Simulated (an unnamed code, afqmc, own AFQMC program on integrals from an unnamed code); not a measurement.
# Timings for CW: PBE, CCSDT(Q) and more

CW has 2 atoms, and is taken here as neutral and with spin multiplicity 1. A run at the CCSDT(Q)/def2-TZVPP level (87 basis functions) finished in 36 s in the unnamed code, on one NVIDIA H100 GPU and 2 threads of an AMD EPYC 7R13 (Zen 3).

Neighbour distances: W–C 1.70 Å. Single points, run with the unnamed code. Settings: core potential.

| Method | Basis | Energy (hartree) | Correlation energy (hartree) | Dipole (D) | Wall time | Hardware | Notes |
| --- | --- | --- | --- | --- | --- | --- | --- |
| PBE | def2-TZVPP (87 functions) | −104.96682 | – | – | 20 s | 1 thread, AMD EPYC 7R13 (Zen 3) | unrestricted |
| r²SCAN | def2-TZVPP (87 functions) | −104.98070 | – | 3.92 | 26 s | 1 thread, AMD EPYC 7R13 (Zen 3) | unrestricted; also forces |
| HF | def2-TZVPP (87 functions) | −104.06187 | – | – | 10 s | 1 thread, AMD EPYC 7R13 (Zen 3) | unrestricted |
| B3LYP | def2-TZVPP (87 functions) | −104.99487 | – | – | 22 s | 1 thread, AMD EPYC 7R13 (Zen 3) | unrestricted |
| HSE06 | def2-TZVPP (87 functions) | −104.90358 | – | – | 22 s | 1 thread, AMD EPYC 7R13 (Zen 3) | unrestricted |
| PBE0 | def2-TZVPP (87 functions) | −104.90555 | – | 4.00 | 15 s | 1 thread, AMD EPYC 7R13 (Zen 3) | unrestricted; also forces |
| B2PLYP | def2-TZVPP (87 functions) | −104.75640 | – | – | 12 s | 1 thread, AMD EPYC 7R13 (Zen 3) | 5 frozen orbitals; unrestricted |
| MP2 | def2-SVP (46 functions) | −104.21763 | −0.21391 | – | 5.0 s | 1 thread, Intel Xeon Platinum 8488C (Sapphire Rapids) | 5 frozen orbitals; unrestricted; also forces |
| RPA@PBE | def2-TZVPP (87 functions) | −104.53934 | −0.53002 | – | 20 s | 1 thread, AMD EPYC 7R13 (Zen 3) | 5 frozen orbitals; unrestricted |
| CCSD(T) | def2-SVP (46 functions) | −104.41522 | −0.45835 | – | 1.6 s | 1 thread, Intel Xeon Platinum 8488C (Sapphire Rapids) | 1 frozen orbital; unrestricted; no search from other starts; scalar-relativistic |
| CCSDT(Q) | def2-TZVPP (87 functions) | −104.39389 | −0.39078 | – | 36 s | 1 × NVIDIA H100 + 2 threads, AMD EPYC 7R13 (Zen 3) | 5 frozen orbitals |

No ratio to PBE/def2-TZVPP is drawn for the higher levels, because of different hardware or settings or searches for a lower state. ⟨S²⟩ of the unrestricted determinant reaches 2.31, against 0.00 for a pure spin state.

Another geometry was used too. Neighbour distances: W–C 1.35 Å. The geometry need not be a minimum. Single point, run with afqmc (an in-house AFQMC program). Settings: def2-SVP (46 functions); 10 correlated electrons; integrals made beforehand. AFQMC/HF (phaseless, with the HF trial state; statistical error 2.92 millihartree) result: energy −104.00274 hartree.

Another geometry was used too. Neighbour distances: W–C 1.54 Å. The geometry need not be a minimum. Single points, run with the unnamed code. Settings: core potential.

| Method | Basis | Energy (hartree) | Wall time | Hardware | Notes |
| --- | --- | --- | --- | --- | --- |
| PBE | def2-TZVPP (87 functions) | −104.93387 | 19 s | 1 thread, AMD EPYC 7R13 (Zen 3) | unrestricted |
| MRCISD+Q(2,2) | def2-SVP (46 functions) | −104.21982 | 3.0 s | 1 thread, AMD EPYC 7R13 (Zen 3) | frozen core |
| SC-NEVPT2(2,2) | def2-TZVPP (87 functions) | −104.34810 | 2.8 s | 1 × NVIDIA H100 + 2 threads, AMD EPYC 7R13 (Zen 3) | frozen core |

No ratio to PBE/def2-TZVPP is drawn for MRCISD+Q(2,2)/def2-SVP or SC-NEVPT2(2,2)/def2-TZVPP, since the runs differ in hardware or settings. ⟨S²⟩ of the unrestricted determinant reaches 0.97, against 0.00 for a pure spin state.

The CCSDT(Q)/def2-TZVPP run was launched with `dft run in.yaml --threads 2 --pin off --events-out ev --progress --plain --max-ram 24576MiB --backend cuda --devices 0, --max-vram 18GiB`.

Each time is the wall time of a single run on a host shared with other jobs, which makes it rough. Other jobs may have used the GPU too. The unnamed code was a development build of December 2026, and later builds may differ in speed. Unless noted, its times include a search for a lower state from other starts. The results hold for the settings shown, and need not be converged.
